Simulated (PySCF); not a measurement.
# The cost of calculations on C8H12Cl2

C8H12Cl2 (SMILES CC=C(Cl)CCC=C(C)Cl) has 22 atoms, and is taken here as neutral and with spin multiplicity 1. An NMR calculation at the PBE0/pcSseg-1 level (244 basis functions) finished in 54 s in PySCF, on 1 thread of an Arm Neoverse V1.

Neighbour distances: C–Cl 1.75 Å, C–C 1.32 to 1.54 Å, C–H 1.08 to 1.09 Å. NMR calculations, run with PySCF 2.14.0 (with in-house routines). Settings: density fitting. Hardware for each run: 1 thread of an Arm Neoverse V1.

| Method | Basis | Mean C shielding (ppm) | Mean H shielding (ppm) | HOMO–LUMO gap (eV) | Wall time |
| --- | --- | --- | --- | --- | --- |
| PW91 | 6-31G* (172 functions) | 116.2 | 29.64 | 4.89 | 52 s |
| PBE0 | pcSseg-1 (244 functions) | 103.9 | 28.97 | 6.93 | 54 s |

No cost ratio is given, since the runs differ in settings.

Each time is the wall time of a single run on a host shared with other jobs, which makes it rough. Results belong to these settings; their convergence is not shown here.
